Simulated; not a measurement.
# What PBE and CCSDT(Q) cost for B2HS

B2HS has 4 atoms, and is taken here as neutral and with spin multiplicity 2. A run at the CCSDT(Q)/cc-pVDZ level (51 basis functions) needed 2.2 min, on 1 thread of an Arm Neoverse V1.

Neighbour distances: B–S 1.76 Å, B–B 1.52 Å, S–H 1.35 Å. Single points, computed with an electronic-structure code. Hardware for each run: 1 thread of an Arm Neoverse V1.

| Method | Basis | Energy (hartree) | Correlation energy (hartree) | Wall time | Notes |
| --- | --- | --- | --- | --- | --- |
| BLYP | cc-pVDZ (51 functions) | −448.28712 | – | 26 s | unrestricted |
| PBE | cc-pVDZ (51 functions) | −448.05968 | – | 20 s | unrestricted |
| r²SCAN | cc-pVDZ (51 functions) | −448.26206 | – | 52 s | unrestricted |
| HF | cc-pVDZ (51 functions) | −447.34147 | – | 4.1 s | unrestricted |
| B3LYP | cc-pVDZ (51 functions) | −448.33525 | – | 22 s | unrestricted |
| HSE06 | cc-pVDZ (51 functions) | −448.09316 | – | 29 s | unrestricted |
| PBE0 | cc-pVDZ (51 functions) | −448.10405 | – | 14 s | unrestricted |
| B2PLYP | cc-pVDZ (51 functions) | −448.10874 | – | 19 s | 7 frozen orbitals; unrestricted |
| MP2 | 6-31G* (51 functions) | −447.52582 | −0.21662 | 6.5 s | 7 frozen orbitals; unrestricted |
| RPA@PBE | cc-pVDZ (51 functions) | −447.76089 | −0.44911 | 22 s | 7 frozen orbitals; unrestricted |
| SC-NEVPT2(9,9) | cc-pVDZ (51 functions) | −447.57114 | – | 33 s | frozen core; restricted open-shell |
| CCSD(T) | cc-pVDZ (51 functions) | −447.61757 | −0.30475 | 20 s | 7 frozen orbitals; restricted open-shell |
| CCSDT(Q) | cc-pVDZ (51 functions) | −447.62056 | −0.30773 | 2.2 min | 7 frozen orbitals; restricted open-shell |

No ratio to PBE/cc-pVDZ is drawn for the higher levels, because of different settings or searches for a lower state. ⟨S²⟩ of the unrestricted determinant reaches 1.76, against 0.75 for a pure spin state. CCSDT(Q)/cc-pVDZ lies 2.99 millihartree below CCSD(T)/cc-pVDZ.

The CCSDT(Q)/cc-pVDZ run was launched with `dft run in.yaml --threads 1 --pin off --events-out ev --progress --plain --max-ram 2393MiB`.

Times are wall-clock times, each measured once on a shared host, where other jobs can slow it. The program was a development build of December 2026, and later builds may differ in speed. Unless noted, its times include a search for a lower state from other starts. The results hold for the settings shown, and need not be converged.
